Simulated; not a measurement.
What LDA and PBE0 cost for GeH3F2

GeH3F2 has 6 atoms, and is taken here as neutral and with spin multiplicity 2. A geometry optimisation at the PBE0/def2-SVP level (75 basis functions) finished in 58 s, on 2 threads of an Intel Xeon Platinum 8488C (Sapphire Rapids). Every run below took under a minute.

Neighbour distances at the start: F–F 1.30 Å, Ge–H 1.54 Å. No bond of normal length joins GeH3 and F2, which come within 2.88 Å. Geometry optimisation, computed with an electronic-structure code. Settings: def2-SVP (75 functions); unrestricted. PBE0 took 58 s on 2 threads of an Intel Xeon Platinum 8488C (Sapphire Rapids). Result: energy −2277.51946 hartree, dipole 2.60 D.

Neighbour distances at the start: F–F 1.32 Å, Ge–H 1.54 Å. No bond of normal length joins GeH3 and F2, which come within 2.87 Å. Geometry optimisation, run with an electronic-structure code. Settings: def2-SVP (75 functions); unrestricted. LDA took 27 s on 2 threads of an Arm Neoverse V1. Result: energy −2273.56204 hartree, dipole 2.57 D.

The PBE0 run was launched with:
    dft run input.yaml --threads 2 --pin off --max-ram 3072MiB --backend cpu --events-out ev --progress --plain --runs-dir out

Each time is the wall time of a single run on a host shared with other jobs, which makes it rough. The times of the program are those of a development build of December 2026. Unless noted, its times include a search for a lower state from other starts. The results hold for the settings shown, and need not be converged.
